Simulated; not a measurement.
# What HF and r²SCAN cost for C5H8F2S

C5H8F2S (SMILES CCC1C(F)SC1F) has 16 atoms, and is taken here as neutral and with spin multiplicity 1. A run at the r²SCAN-D4/def2-SVP level (156 basis functions) took 2.5 s, on 4 threads of an Arm Neoverse V1. Every run below took under ten seconds.

Neighbour distances: C–S 1.83 to 1.84 Å, C–F 1.36 Å, C–C 1.52 to 1.54 Å, C–H 1.09 Å. Single points, run with an electronic-structure code. Each one ran with 4 threads of an Arm Neoverse V1.
- r²SCAN-D4 (def2-SVP, 156 functions; no search from other starts): 2.5 s; energy −792.55113 hartree
- HF (STO-3G, 52 functions): 0.24 s; energy −780.95154 hartree

No ratio is drawn from the two times, since the runs differ in settings.

The r²SCAN-D4/def2-SVP run was launched with `dft run input.yaml --threads 4 --pin off --max-ram 7830MiB --events-out events.jsonl --progress --plain --runs-dir runs`.

Each time is the wall time of a single run on a host shared with other jobs, which makes it rough. The times of the program are those of a development build of December 2026. Unless noted, its times include a search for a lower state from other starts. The results hold for the settings shown, and need not be converged.
